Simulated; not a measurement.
# C2H10Si3: results and run times by method

C2H10Si3 (SMILES [SiH3]C1C[SiH2][SiH2]1) has 15 atoms, and is taken here as neutral and with spin multiplicity 1. A run at the r²SCAN-D4/def2-SVP level (132 basis functions) took 5.1 s, on 2 threads of an Arm Neoverse N1. Every run below took under ten seconds.

Neighbour distances include: Si–Si 2.32 Å, Si–C 1.89 to 1.93 Å, C–C 1.55 Å, Si–H 1.46 to 1.47 Å. Single points, computed with an electronic-structure code. Each one ran with 2 threads of an Arm Neoverse N1.

| Method | Basis | Energy (hartree) | Wall time | Notes |
| --- | --- | --- | --- | --- |
| r²SCAN-D4 | def2-SVP (132 functions) | −950.21306 | 5.1 s | no search from other starts |
| HF | STO-3G (47 functions) | −937.45793 | 0.42 s |  |

No ratio is drawn from the two times, since the runs differ in settings.

The r²SCAN-D4/def2-SVP run was launched with `dft run input.yaml --threads 2 --pin off --max-ram 4350MiB --events-out events.jsonl --progress --plain --runs-dir runs`.

Times are wall-clock times, each measured once on a host shared with other jobs, which makes it rough. The program was a development build of December 2026, and later builds may differ in speed. Unless noted, its times include a search for a lower state from other starts. Results belong to these settings; their convergence is not shown here.
